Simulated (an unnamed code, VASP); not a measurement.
# Li3Cl at 2 levels of theory: results, times and hardware

The system is a crystal of composition Li3Cl. A relaxation of cell and atoms at the r²SCAN level (4 atoms, 9×9×9 k mesh) needed 9.2 min in VASP, with 1 MPI rank on an Intel Xeon.

Starting cell: 4 atoms, space group Pm-3m, edges of 4.204 Å, angles of 90°, 18.58 Å³ per atom. Relaxation of cell and atoms, computed with VASP 6.6.1. Settings: plane waves to 830 eV with PAW (Cl, Li_sv); a 9×9×9 k mesh; no spin polarisation. r²SCAN took 9.2 min with 1 MPI rank on an Intel Xeon. Result: relaxed volume 17.78 Å³/atom, gap 0.81 eV.

The time of r²SCAN includes a first relaxation with PBE, which took 91 s.

Starting cell: 4 atoms, space group Pm-3m, edges of 3.780 Å, angles of 90°, 13.50 Å³ per atom. Relaxation of cell and atoms, run with the unnamed code. Further output: DOS, Bader charges, populations and fields on a grid. Settings: plane waves to 420 eV with PAW; an 8×8×8 k mesh; no spin polarisation; started from an earlier run. PBE result: relaxed volume 17.90 Å³/atom, gap 0.05 eV.

Each step of the r²SCAN run was launched with `mpirun -np 1 vasp_std > vasp.out`.

Times are wall-clock times, each measured once on a shared host, where other jobs can slow it. Gaps are read on the k mesh, which can miss the band edges. The results hold for the settings shown, and need not be converged.
